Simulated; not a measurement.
# Timings for C5H9ClO: r²SCAN and PBE0

C5H9ClO (SMILES CC(C)(C)C(=O)Cl) has 16 atoms, and is taken here as neutral and with spin multiplicity 3, which need not be its ground state. A run at the PBE0/def2-SVPD level (222 basis functions) took 11 s, on 4 threads of an Arm Neoverse V2. Every run below took under a minute.

Neighbour distances: C–Cl 1.83 Å, C–O 1.18 Å, C–C 1.53 to 1.54 Å, C–H 1.10 Å. Single point, run with an electronic-structure code. Settings: def2-SVPD (222 functions); unrestricted. PBE0 took 11 s on 4 threads of an Arm Neoverse V2. Result: energy −730.43758 hartree.

Another geometry was used too. Neighbour distances: C–Cl 1.78 Å, C–O 1.18 Å, C–C 1.51 to 1.53 Å, C–H 1.09 Å. Single point, computed with an electronic-structure code. Settings: def2-SVP (147 functions); unrestricted; no search from other starts. r²SCAN-D4 took 4.8 s on 4 threads of an Arm Neoverse V2. Result: energy −730.69783 hartree.

The PBE0/def2-SVPD run was launched with `dft run input.yaml --threads 4 --pin off --max-ram 7830MiB --events-out events.jsonl --progress --plain --runs-dir runs`.

Each time is the wall time of a single run on a shared host, where other jobs can slow it. The program was a development build of December 2026, and later builds may differ in speed. Unless noted, its times include a search for a lower state from other starts. The results hold for the settings shown, and need not be converged.
